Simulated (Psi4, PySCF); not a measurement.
# C4H5O2 at 7 levels of theory: results, times and hardware

C4H5O2 (SMILES O=C1[CH]CCO1) has 11 atoms, and is taken here as neutral and with spin multiplicity 2.

Neighbour distances: C–O 1.20 to 1.42 Å, C–C 1.46 to 1.54 Å, C–H 1.09 to 1.11 Å. Single points, run with PySCF 2.14.0 (with in-house routines). Settings: def2-TZVP (216 functions); unrestricted; density fitting. Each one ran with 1 thread of an Arm Neoverse V2.

| Method | Energy (hartree) | Dipole (D) | Wall time |
| --- | --- | --- | --- |
| LDA | −303.47080 | 5.16 | 21 s |
| BLYP-D3(BJ) | −305.88577 | 4.95 | 26 s |
| HF | −304.20100 | 5.22 | 9.8 s |
| B3LYP-D3(BJ) | −305.97464 | 5.07 | 25 s |
| HSE06 | −305.64238 | 5.05 | 41 s |
| PBE0-D3(BJ) | −305.62262 | 5.04 | 25 s |

On like hardware and at like settings, PBE0-D3(BJ) took about 1.2 times as long as LDA.

Another geometry was used too. Neighbour distances: C–O 1.19 to 1.43 Å, C–C 1.51 to 1.52 Å, C–H 1.09 Å. Single point, computed with Psi4 1.11. Settings: def2-SVP (109 functions); unrestricted; density fitting; density fitting for correlation; MP2 (6 frozen orbitals). Result: energy −304.69610 hartree, correlation energy −0.86200 hartree.

The MP2/def2-SVP run was launched with `psi4 -i input.in -o input.out -n 1`.

Each time is the wall time of a single run on a host shared with other jobs, which makes it rough. The results hold for the settings shown, and need not be converged.
